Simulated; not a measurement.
What PBE and CCSD(T) cost for K2Bi

K2Bi has 3 atoms, and is taken here with a charge of −1 and with spin multiplicity 3, which need not be its ground state. A run at the CCSD(T)/def2-TZVPPD level (128 basis functions) finished in 30 s, on 4 threads of an Arm Neoverse V1, building on an earlier run. Every run below took under a minute.

Neighbour distances: K–Bi 3.46 Å, K–K 4.37 Å. Single points, computed with an electronic-structure code. Settings: unrestricted; core potential; started from an earlier run. Hardware for each run: 4 threads of an Arm Neoverse V1.

Method        Basis                        Energy (hartree)  Correlation energy (hartree)  Wall time  Notes
PBE-D4        def2-TZVPD (128 functions)   −1414.13151       –                             3.0 s      no search from other starts
revPBE-D4     def2-TZVPD (128 functions)   −1414.41218       –                             3.3 s      no search from other starts
B97M-V        def2-TZVPD (128 functions)   −1414.21822       –                             14 s       no search from other starts
r²SCAN-D4     def2-TZVPD (128 functions)   −1414.56092       –                             9.5 s      no search from other starts
CAM-B3LYP-D4  def2-TZVPD (128 functions)   −1414.54535       –                             9.0 s      no search from other starts
PBE0-D4       def2-TZVPD (128 functions)   −1414.19824       –                             44 s
ωB97X-V       def2-TZVPD (128 functions)   −1414.32180       –                             27 s       no search from other starts
B2PLYP        def2-TZVPD (128 functions)   −1414.00178       –                             13 s       14 frozen orbitals; no search from other starts
MP2           def2-TZVPD (128 functions)   −1412.66140       −0.72601                      3.9 s      14 frozen orbitals; no search from other starts
RPA@PBE       def2-TZVPD (128 functions)   −1412.95133       −1.06385                      4.9 s      14 frozen orbitals; no search from other starts
CCSD(T)       def2-TZVPPD (128 functions)  −1412.68178       −0.74639                      30 s       14 frozen orbitals; no search from other starts

No ratio to PBE-D4/def2-TZVPD is drawn for the higher levels, because of different settings or a start from an earlier run. The highest filled level lies above zero in at least one run, where the extra charge is then held only by the finite basis. ⟨S²⟩ of the unrestricted determinant reaches 2.91, against 2.00 for a pure spin state. The T1 diagnostic reaches 0.072, so coupled cluster is less dependable here than usual.

The CCSD(T)/def2-TZVPPD run was launched with:
    dft run in.yaml --threads 4 --pin off --events-out ev --progress --plain --max-ram 3916MiB

Times are wall-clock times, each measured once on a shared host, where other jobs can slow it. The times of the program are those of a development build of December 2026. Unless noted, its times include a search for a lower state from other starts. The results hold for the settings shown, and need not be converged.
